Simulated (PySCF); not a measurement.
# What KT2 and PBE0 cost for C7H14P

C7H14P (SMILES C[P+]12CCC(CC1)C2) has 22 atoms, and is taken here with a charge of +1 and with spin multiplicity 1. An NMR calculation at the PBE0/pcSseg-1 level (213 basis functions) finished in 27 s in PySCF, on 1 thread of an Intel Xeon 6975P-C (Granite Rapids). Every run below took under a minute.

Neighbour distances: C–P 1.79 to 1.81 Å, C–C 1.54 to 1.56 Å, C–H 1.10 Å. NMR calculations, run with PySCF 2.14.0 (with in-house routines). Settings: pcSseg-1 (213 functions); density fitting. Hardware for each run: 1 thread of an Intel Xeon 6975P-C (Granite Rapids).
- KT2: 38 s; mean C shielding 157.0 ppm, mean H shielding 29.00 ppm, HOMO–LUMO gap 7.28 eV
- PBE0 (continuum solvent, dimethylsulfoxide): 27 s; mean C shielding 159.9 ppm, mean H shielding 29.18 ppm, HOMO–LUMO gap 9.75 eV

No ratio is drawn from the two times, since the runs differ in settings.

Each time is the wall time of a single run on a host shared with other jobs, which makes it rough. Results belong to these settings; their convergence is not shown here.
